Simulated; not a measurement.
# Nb2B2 at 10 levels of theory: results, times and hardware

Nb2B2 has 4 atoms, and is taken here as neutral and with spin multiplicity 1. A run at the RPA@PBE/def2-TZVP level (142 basis functions) finished in 5.5 s, on 2 threads of an Arm Neoverse V2, building on an earlier run.

Neighbour distances: Nb–Nb 2.19 Å, Nb–B 2.10 to 2.79 Å, B–B 1.54 Å. Single points, run with an electronic-structure code. Settings: def2-TZVP (142 functions); no search from other starts; core potential; started from an earlier run. Each one ran with 2 threads of an Arm Neoverse V2.

| Method | Energy (hartree) | Correlation energy (hartree) | HOMO–LUMO gap (eV) | Dipole (D) | Wall time | Notes |
| --- | --- | --- | --- | --- | --- | --- |
| PBE-D4 | −163.43807 | – | 0.84 | – | 2.7 s |  |
| revPBE-D4 | −163.56889 | – | 0.85 | – | 2.7 s |  |
| B97M-V | −163.47084 | – | 1.03 | – | 11 s |  |
| r²SCAN-D4 | −163.46092 | – | 1.00 | 3.60 | 6.5 s | also forces |
| HF | −161.74882 | – | 5.83 | – | 12 s |  |
| CAM-B3LYP-D4 | −163.24642 | – | 4.19 | – | 4.5 s |  |
| PBE0-D4 | −163.33083 | – | 2.25 | – | 3.0 s |  |
| PBE-QIDH | −163.20300 | – | – | – | 7.5 s | 2 frozen orbitals |
| MP2 | −162.92327 | −1.17444 | – | – | 12 s | 2 frozen orbitals |
| RPA@PBE | −163.17528 | −1.48613 | – | – | 5.5 s | 2 frozen orbitals |

No ratio to PBE-D4 is drawn for the higher levels, because of different settings or a start from an earlier run.

The RPA@PBE run was launched with `dft run in.yaml --threads 2 --pin off --events-out ev --progress --plain --max-ram 4352MiB`.

Times are wall-clock times, each measured once on a host shared with other jobs, which makes it rough. The program was a development build of December 2026, and later builds may differ in speed. The results hold for the settings shown, and need not be converged.
